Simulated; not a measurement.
# The cost of calculations on C2H4GaNaO

C2H4GaNaO has 9 atoms, and is taken here as neutral and with spin multiplicity 1. A run at the CCSD(T)/def2-SVP level (109 basis functions) needed 6.6 s, on 2 threads of an AMD EPYC 9R45 (Zen 5). Every run below took under ten seconds.

Neighbour distances include: Na–Ga 2.77 Å, Ga–O 2.00 Å, Na–O 2.15 Å, C–O 1.33 Å. Single points, computed with an electronic-structure code. Hardware for each run: 2 threads of an AMD EPYC 9R45 (Zen 5).
- MP2 (def2-TZVPP, 229 functions; 13 frozen orbitals): 3.6 s; energy −2239.05552 hartree, correlation energy −0.95742 hartree
- CCSD(T) (def2-SVP, 109 functions; 13 frozen orbitals): 6.6 s; energy −2238.33166 hartree, correlation energy −0.71668 hartree

No cost ratio is given, since the runs differ in settings.

Another geometry was used too. Neighbour distances include: Na–Ga 2.70 Å, Ga–O 1.98 Å, Na–O 1.99 Å, C–O 1.35 Å. Single point, run with an electronic-structure code. Settings: def2-SVP (109 functions); no search from other starts. r²SCAN-D4 took 1.1 s on 2 threads of an AMD EPYC 9R45 (Zen 5). Result: energy −2240.44670 hartree.

The CCSD(T)/def2-SVP run was launched with `dft run input.yaml --threads 2 --pin off --max-ram 4350MiB --events-out events.jsonl --progress --plain --runs-dir runs`.

Each time is the wall time of a single run on a shared host, where other jobs can slow it. The program was a development build of December 2026, and later builds may differ in speed. Unless noted, its times include a search for a lower state from other starts. Results belong to these settings; their convergence is not shown here.
